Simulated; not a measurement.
# How long does PBE0 take for LiSiOICl?

LiSiOICl (SMILES [Li][O][Si+](Cl)I) has 5 atoms, and is taken here with a charge of +1 and with spin multiplicity 3, which need not be its ground state. A run at the PBE0/def2-TZVPD level (205 basis functions) needed 50 s, on 1 thread of an Intel Xeon Platinum 8488C (Sapphire Rapids). Every run below took under a minute.

Neighbour distances: Si–I 2.35 Å, Si–Cl 2.00 Å, Si–O 1.55 Å, Li–O 1.73 Å. Single point, run with an electronic-structure code. Settings: def2-TZVPD (205 functions); unrestricted; core potential. PBE0 took 50 s on 1 thread of an Intel Xeon Platinum 8488C (Sapphire Rapids). Result: energy −1129.63083 hartree.

Another geometry was used too. Neighbour distances: Si–I 2.41 Å, Si–Cl 1.94 Å, Si–O 1.54 Å, Li–O 1.71 Å. Single point, run with an electronic-structure code. Settings: def2-SVP (85 functions); unrestricted; no search from other starts; core potential. r²SCAN-D4 took 4.8 s on 1 thread of an Intel Xeon Platinum 8488C (Sapphire Rapids). Result: energy −1129.64122 hartree.

The PBE0/def2-TZVPD run was launched with `dft run input.yaml --threads 1 --pin off --max-ram 2610MiB --events-out events.jsonl --progress --plain --runs-dir runs`.

Times are wall-clock times, each measured once on a shared host, where other jobs can slow it. The program was a development build of December 2026, and later builds may differ in speed. Unless noted, its times include a search for a lower state from other starts. The results hold for the settings shown, and need not be converged.
